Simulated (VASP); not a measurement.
# What PBE and r²SCAN cost for ScAl31O48

The system is a supercell of composition ScAl31O48 with a charge of −1 per cell. A run at the r²SCAN level (80 atoms, 1×1×1 k mesh) took 12 min in VASP, on one NVIDIA H100 GPU and 1 MPI rank on an AMD EPYC 7R13 (Zen 3).

Cell: 80 atoms, edges of 10.361 Å, angles of 55.3°, 8.76 Å³ per atom. Single points with forces, stress and populations, run with VASP 6.6.1. Settings: a 1×1×1 k mesh; spin-polarised; total moment held.
- PBE (plane waves to 520 eV with PAW (Al, O, Sc_sv)): 19 min with 1 MPI rank on an AMD EPYC 7R13 (Zen 3); largest force 0.092 eV/Å, net moment 1.00 μB
- r²SCAN (plane waves to 580 eV with PAW (Al, O, Sc_sv); also fields on a grid): 12 min on one NVIDIA H100 GPU and 1 MPI rank on an AMD EPYC 7R13 (Zen 3); largest force 0.737 eV/Å, net moment 1.00 μB

No cost ratio is given, since the runs differ in hardware and settings. The time of r²SCAN includes a first step with PBE, which took 2.5 min. A busy host probably lengthened the run of r²SCAN.

Each step of the r²SCAN run was launched with `mpirun -np 1 vasp_gam > vasp.out`.

Times are wall-clock times, each measured once on a shared host, where other jobs can slow it. Other jobs may have used the GPU too. The 1×1×1 mesh is coarse, and a denser one would cost more. The results hold for the settings shown, and need not be converged.
